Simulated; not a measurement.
# The cost of calculations on CH12Ge4

CH12Ge4 has 17 atoms, and is taken here as neutral and with spin multiplicity 1. A run at the CCSD(T)/def2-TZVPP level (391 basis functions) took 30 s, on one NVIDIA H100 GPU and 5 threads of an AMD EPYC 7R13 (Zen 3). Every run below took under a minute.

Neighbour distances: Ge–Ge 2.43 Å, Ge–C 1.97 Å, Ge–H 1.54 Å, C–H 1.09 Å. The geometry need not be a minimum. Single points, run with an electronic-structure code. Each run used one NVIDIA H100 GPU and 5 threads of an AMD EPYC 7R13 (Zen 3).

| Method | Basis | Energy (hartree) | Correlation energy (hartree) | HOMO–LUMO gap (eV) | Wall time | Notes |
| --- | --- | --- | --- | --- | --- | --- |
| LDA | def2-TZVPP (391 functions) | −8340.27478 | – | – | 11 s |  |
| PBE-D4 | def2-TZVPP (391 functions) | −8352.05154 | – | – | 12 s |  |
| B97M-V | def2-TZVPP (391 functions) | −8351.83417 | – | – | 15 s |  |
| r²SCAN-D4 | def2-TZVPP (391 functions) | −8353.32077 | – | – | 13 s |  |
| B3LYP-D4 | def2-TZVPP (391 functions) | −8353.60371 | – | – | 14 s |  |
| PBE0-D4 | def2-TZVPP (391 functions) | −8352.28960 | – | 7.44 | 14 s |  |
| ωB97M-V | def2-TZVPP (391 functions) | −8352.85271 | – | – | 17 s |  |
| PBE-QIDH | def2-TZVPP (391 functions) | −8350.96519 | – | – | 14 s | 37 frozen orbitals |
| MP2 | def2-QZVPP (773 functions) | −8348.83543 | −2.30726 | – | 22 s | 37 frozen orbitals |
| RPA@PBE | def2-TZVPP (391 functions) | −8348.26618 | −2.02806 | – | 17 s | 37 frozen orbitals |
| CCSD(T) | def2-TZVPP (391 functions) | −8347.69834 | −1.33942 | – | 30 s | 37 frozen orbitals |

No ratio to PBE-D4/def2-TZVPP is drawn for the higher levels, because of different settings or a GPU on a shared host. A busy host probably lengthened several of these runs.

The CCSD(T)/def2-TZVPP run was launched with `dft run in.yaml --threads 5 --pin off --events-out ev --progress --plain --max-ram 66560MiB --backend cuda --devices 0, --max-vram 37GiB`.

Each time is the wall time of a single run on a host shared with other jobs, which makes it rough. Other jobs may have used the GPU too. The times of the program are those of a development build of December 2026. Unless noted, its times include a search for a lower state from other starts. Results belong to these settings; their convergence is not shown here.
